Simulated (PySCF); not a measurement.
# The cost of calculations on C13H11BrN2

C13H11BrN2 (SMILES Brc1ccc(NN=Cc2ccccc2)cc1) has 27 atoms, and is taken here as neutral and with spin multiplicity 1. An NMR calculation at the B3LYP/pcSseg-1 level (351 basis functions) took 3.2 min in PySCF, on 1 thread of an Intel Xeon at 2.3 GHz. Every run below took under five minutes.

Neighbour distances include: C–Br 1.91 Å, N–N 1.33 Å, C–N 1.28 to 1.37 Å, C–C 1.38 to 1.45 Å. NMR calculations, run with PySCF 2.14.0 (with in-house routines). Settings: pcSseg-1 (351 functions); density fitting. Each run used 1 thread of an Intel Xeon at 2.3 GHz.
- PBE: 4.1 min; mean C shielding 51.4 ppm, mean H shielding 24.19 ppm, HOMO–LUMO gap 2.61 eV
- B3LYP: 3.2 min; mean C shielding 47.7 ppm, mean H shielding 24.37 ppm, HOMO–LUMO gap 3.91 eV
- PBE0: 3.2 min; mean C shielding 53.4 ppm, mean H shielding 24.11 ppm, HOMO–LUMO gap 4.26 eV

On like hardware and at like settings, PBE0 took about 0.77 times as long as PBE. A ratio under one can come from fewer iterations or a quieter host.

Times are wall-clock times, each measured once on a host shared with other jobs, which makes it rough. Results belong to these settings; their convergence is not shown here.
